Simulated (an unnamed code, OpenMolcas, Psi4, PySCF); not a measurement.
# How long does CCSD(T) take for C2H2O?

C2H2O (SMILES C#CO) has 5 atoms, and is taken here as neutral and with spin multiplicity 1. A run at the CCSD(T)/cc-pVTZ level (118 basis functions) finished in 30 s in the unnamed code, on 1 thread of an Arm Neoverse V1.

Neighbour distances: C–O 1.30 Å, C–C 1.20 Å, O–H 0.96 Å, C–H 1.06 Å. Single points, run with the unnamed code.

| Method | Basis | Energy (hartree) | Correlation energy (hartree) | Wall time | Hardware | Notes |
| --- | --- | --- | --- | --- | --- | --- |
| BLYP | STO-3G (17 functions) | −150.44837 | – | 0.63 s | 1 thread, AMD EPYC 9R14 (Zen 4) |  |
| PBE | STO-3G (17 functions) | −150.33822 | – | 0.61 s | 1 thread, AMD EPYC 9R14 (Zen 4) |  |
| r²SCAN | STO-3G (17 functions) | −150.44884 | – | 1.3 s | 1 thread, AMD EPYC 9R14 (Zen 4) |  |
| HF | STO-3G (17 functions) | −149.68589 | – | 0.14 s | 1 thread, AMD EPYC 9R14 (Zen 4) |  |
| B3LYP | STO-3G (17 functions) | −150.50781 | – | 0.60 s | 1 thread, AMD EPYC 9R14 (Zen 4) |  |
| HSE06 | STO-3G (17 functions) | −150.35292 | – | 0.77 s | 1 thread, AMD EPYC 9R14 (Zen 4) |  |
| ωB97M-V | STO-3G (17 functions) | −150.50854 | – | 6.6 s | 1 thread, AMD EPYC 9R14 (Zen 4) |  |
| B2PLYP | STO-3G (17 functions) | −150.29924 | – | 0.91 s | 1 thread, AMD EPYC 9R14 (Zen 4) | 3 frozen orbitals |
| MP2 | STO-3G (17 functions) | −149.86446 | −0.17857 | 0.12 s | 1 thread, AMD EPYC 9R14 (Zen 4) | 3 frozen orbitals |
| RPA@PBE | STO-3G (17 functions) | −149.96426 | −0.29275 | 0.91 s | 1 thread, AMD EPYC 9R14 (Zen 4) | 3 frozen orbitals |
| CCSD(T) | STO-3G (17 functions) | −149.89157 | −0.20568 | 0.18 s | 1 thread, AMD EPYC 9R14 (Zen 4) | 3 frozen orbitals |
| CCSD(T) | cc-pVTZ (118 functions) | −152.30346 | −0.57542 | 30 s | 1 thread, Arm Neoverse V1 | 3 frozen orbitals |
| CCSDT | STO-3G (17 functions) | −149.89178 | −0.20589 | 0.34 s | 1 thread, AMD EPYC 9R14 (Zen 4) | 3 frozen orbitals |
| CCSDT(Q) | STO-3G (17 functions) | −149.89331 | −0.20742 | 0.46 s | 1 thread, AMD EPYC 9R14 (Zen 4) | 3 frozen orbitals |
| CCSDTQ | STO-3G (17 functions) | −149.89338 | −0.20749 | 7.2 s | 1 thread, AMD EPYC 9R14 (Zen 4) | 3 frozen orbitals |
| full CI | STO-3G (17 functions) | −149.89342 | – | 31 s | 1 thread, AMD EPYC 9R14 (Zen 4) | 3 frozen orbitals |

At the same numerical settings on the same kind of machine, ωB97M-V/STO-3G took about 5.1 times as long as r²SCAN/STO-3G, and full CI/STO-3G about 24 times. No ratio to r²SCAN/STO-3G is drawn for the other higher levels, because of different hardware or settings or a very short run. CCSDTQ/STO-3G lies 1.81 millihartree below CCSD(T)/STO-3G.

Another geometry was used too. Neighbour distances: C–O 1.30 Å, C–C 1.21 Å, O–H 0.97 Å, C–H 1.07 Å. Single points, run with PySCF 2.14.0 (with in-house routines).

| Method | Basis | Energy (hartree) | Correlation energy (hartree) | HOMO–LUMO gap (eV) | Dipole (D) | Hardware | Notes |
| --- | --- | --- | --- | --- | --- | --- | --- |
| PBE-D3(BJ) | def2-TZVP (105 functions) | −152.42947 | – | 5.35 | 1.79 | 1 thread, Intel Xeon Platinum 8375C (Ice Lake) | density fitting |
| r²SCAN-D3(BJ) | def2-TZVP (105 functions) | −152.51858 | – | 6.35 | 1.81 | 1 thread, Intel Xeon Platinum 8375C (Ice Lake) | density fitting |
| HF | def2-TZVP (105 functions) | −151.73115 | – | 13.39 | 1.77 | 1 thread, Intel Xeon Platinum 8375C (Ice Lake) | density fitting |
| B3LYP-D3(BJ) | def2-TZVP (105 functions) | −152.61201 | – | 6.95 | 1.76 | 1 thread, Intel Xeon Platinum 8375C (Ice Lake) | density fitting |
| MP2 | ma-def2-TZVP (117 functions) | −152.26741 | −0.53574 | – | – | 1 thread, Arm Neoverse V1 | 3 frozen orbitals |
| CCSD(T) | ma-def2-TZVP (117 functions) | −152.30201 | −0.57035 | – | – | 1 thread, Arm Neoverse V1 | 3 frozen orbitals |

No ratio to PBE-D3(BJ)/def2-TZVP is drawn for the higher levels, because of different hardware or settings or a very short run. MP2/ma-def2-TZVP gives 94 % of the correlation energy of CCSD(T)/ma-def2-TZVP.

Neighbour distances: C–O 1.30 Å, C–C 1.20 Å, O–H 0.96 Å, C–H 1.06 Å. Single points, computed with OpenMolcas 26.06. Settings: cc-pVTZ (118 functions). Each run used 1 thread of an Arm Neoverse V2.

| Method | Energy (hartree) | Correlation energy (hartree) | HOMO–LUMO gap (eV) | Dipole (D) | Notes |
| --- | --- | --- | --- | --- | --- |
| PBE | −152.42264 | – | 5.49 | 1.75 | also forces |
| r²SCAN | −152.51482 | – | 6.51 | 1.77 | also forces |
| HF | −151.72804 | – | 13.59 | 1.72 | also forces |
| PBE0 | −152.42344 | – | 7.78 | 1.73 | also forces |
| B2PLYP | −152.48707 | – | – | – | 3 frozen orbitals |
| MP2 | −152.26929 | −0.54125 | – | – | 3 frozen orbitals |
| CCSD(T) | −152.30346 | −0.57542 | – | – | 3 frozen orbitals; Cholesky decomposition |

The geometry is the same as just above. Single points, computed with Psi4 1.11. Settings: cc-pVTZ (118 functions).

| Method | Energy (hartree) | Correlation energy (hartree) | HOMO–LUMO gap (eV) | Dipole (D) | Hardware | Notes |
| --- | --- | --- | --- | --- | --- | --- |
| PBE | −152.42264 | – | 5.49 | 1.75 | 1 thread, Intel Xeon at 2.7 GHz | also forces |
| ωB97M-V | −152.54761 | – | 11.55 | 1.72 | 1 thread, Intel Xeon Platinum 8259CL (Cascade Lake) |  |
| B2PLYP | −152.48707 | – | – | – | 1 thread, Intel Xeon Platinum 8259CL (Cascade Lake) | 3 frozen orbitals; density fitting for correlation |
| CCSD(T) | −152.30346 | −0.57542 | – | – | 1 thread, Intel Xeon at 2.7 GHz | 3 frozen orbitals |

No ratio to PBE is drawn for ωB97M-V, B2PLYP or CCSD(T), since the runs differ in hardware or settings.

The CCSD(T)/cc-pVTZ (unnamed code) run was launched with `dft run run.yaml --threads 1 --pin off --max-ram 3480MiB --events-out events.jsonl --progress --plain --runs-dir runs`.

Times are wall-clock times, each measured once on a shared host, where other jobs can slow it. The times of the unnamed code are those of a development build of December 2026. Unless noted, its times include a search for a lower state from other starts. The results hold for the settings shown, and need not be converged.
